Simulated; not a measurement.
# Timings for B2H4S: LDA, CCSD(T) and more

B2H4S (SMILES BSB) has 7 atoms, and is taken here as neutral and with spin multiplicity 1. A run at the CCSD(T)/def2-TZVPP level (160 basis functions) took 13 s, on 2 threads of an Arm Neoverse V1. Every run below took under a minute.

Neighbour distances: B–S 1.80 Å, B–H 1.19 Å. Single points, run with an electronic-structure code. Each run used 2 threads of an Arm Neoverse V1.

| Method | Basis | Energy (hartree) | Correlation energy (hartree) | HOMO–LUMO gap (eV) | Dipole (D) | Wall time | Notes |
| --- | --- | --- | --- | --- | --- | --- | --- |
| LDA | def2-TZVPP (160 functions) | −448.34308 | – | 3.93 | – | 0.85 s |  |
| revPBE-D4 | def2-TZVPP (160 functions) | −450.25476 | – | 4.21 | – | 1.4 s |  |
| B97M-V | def2-TZVPP (160 functions) | −450.25150 | – | 4.84 | – | 6.0 s |  |
| r²SCAN-D4 | def2-TZVPP (160 functions) | −450.26427 | – | 4.75 | 0.35 | 3.0 s | also forces |
| CAM-B3LYP-D4 | def2-TZVPP (160 functions) | −450.30604 | – | 8.88 | – | 1.9 s |  |
| HSE06-D4 | def2-TZVPP (160 functions) | −450.10422 | – | 5.61 | – | 1.9 s |  |
| PBE0-D4 | def2-TZVPP (160 functions) | −450.11615 | – | 6.40 | – | 1.7 s |  |
| B2PLYP | def2-TZVPP (160 functions) | −450.14789 | – | – | – | 2.7 s | 7 frozen orbitals |
| MP2 | def2-QZVPP (304 functions) | −449.69613 | −0.40797 | – | – | 8.5 s | 7 frozen orbitals |
| RPA@PBE | def2-TZVPP (160 functions) | −449.94312 | −0.70113 | – | – | 2.7 s | 7 frozen orbitals |
| CCSD(T) | def2-TZVPP (160 functions) | −449.71472 | −0.44020 | – | – | 13 s | 7 frozen orbitals |

With matching settings and hardware, B2PLYP/def2-TZVPP took about 2.0 times as long as revPBE-D4/def2-TZVPP, RPA@PBE/def2-TZVPP about 2.0 times and CCSD(T)/def2-TZVPP about 9.3 times. No ratio to revPBE-D4/def2-TZVPP is drawn for r²SCAN-D4/def2-TZVPP or MP2/def2-QZVPP, since the runs differ in settings.

The CCSD(T)/def2-TZVPP run was launched with `dft run in.yaml --threads 2 --pin off --events-out ev --progress --plain --max-ram 4352MiB`.

Each time is the wall time of a single run on a host shared with other jobs, which makes it rough. The program was a development build of December 2026, and later builds may differ in speed. Unless noted, its times include a search for a lower state from other starts. The results hold for the settings shown, and need not be converged.
